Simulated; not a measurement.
# SiNHOCl at 2 levels of theory: results, times and hardware

SiNHOCl (SMILES Cl.[N]1O[Si]1) has 5 atoms, and is taken here as neutral and with spin multiplicity 2. A run at the r²SCAN-D4/def2-SVP level (69 basis functions) finished in 5.4 s, on 1 thread of an AMD EPYC (Zen 3).

Neighbour distances: Si–O 1.74 Å, Si–N 1.73 Å, N–O 1.37 Å, Cl–H 1.30 Å. No bond of normal length joins HCl and SiNO, which come within 1.73 Å. Single points, run with an electronic-structure code. Settings: unrestricted. Each one ran with 1 thread of an AMD EPYC (Zen 3).
- r²SCAN-D4 (def2-SVP, 69 functions; no search from other starts): 5.4 s; energy −879.69327 hartree
- HF (STO-3G, 29 functions): 1.3 s; energy −868.25925 hartree

No ratio is drawn from the two times, since the runs differ in settings.

The r²SCAN-D4/def2-SVP run was launched with `dft run input.yaml --threads 1 --pin off --max-ram 2610MiB --events-out events.jsonl --progress --plain --runs-dir runs`.

Each time is the wall time of a single run on a host shared with other jobs, which makes it rough. The program was a development build of December 2026, and later builds may differ in speed. Unless noted, its times include a search for a lower state from other starts. The results hold for the settings shown, and need not be converged.
